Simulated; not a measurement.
Sr3Pb13F32: results and run times by method

The system is a periodic cell of composition Sr3Pb13F32. A run at the HSE06 level (96 atoms, 1×1×1 k mesh) took 53 s, on one NVIDIA GB300 GPU and 8 threads of an Arm Neoverse V2.

Cell: 96 atoms, space group P1, edges of 11.747 Å, angles of 90°, 16.88 Å³ per atom. Single point with forces, populations and analysis of states, run with an electronic-structure code. Settings: plane waves to 420 eV with PAW; a 1×1×1 k mesh; no spin polarisation. HSE06 took 53 s on one NVIDIA GB300 GPU and 8 threads of an Arm Neoverse V2. Result: gap 5.93 eV, largest force 0.034 eV/Å.

Starting cell: 96 atoms, space group P1, edges of 11.744 Å, angles of 90°, 16.87 Å³ per atom. Relaxation of the atoms and part of the cell, computed with an electronic-structure code. Further output: populations. Settings: plane waves to 420 eV with PAW; a 1×1×1 shifted k mesh; no spin polarisation; symmetry off. PBEsol took 8.5 s on one NVIDIA GB300 GPU and 8 threads of an Arm Neoverse V2. Result: relaxed volume 16.88 Å³/atom, gap 4.68 eV.

The HSE06 run was launched with:
    dft run in.yaml --threads 8 --pin off --max-ram 118750MiB --runs-dir r --events-out ev --progress --plain --backend cuda --devices 0,

Each time is the wall time of a single run on a shared host, where other jobs can slow it. Other jobs may have used the GPU too. The times of the program are those of a development build of December 2026. Gaps are read on the k mesh, which can miss the band edges. Results belong to these settings; their convergence is not shown here.
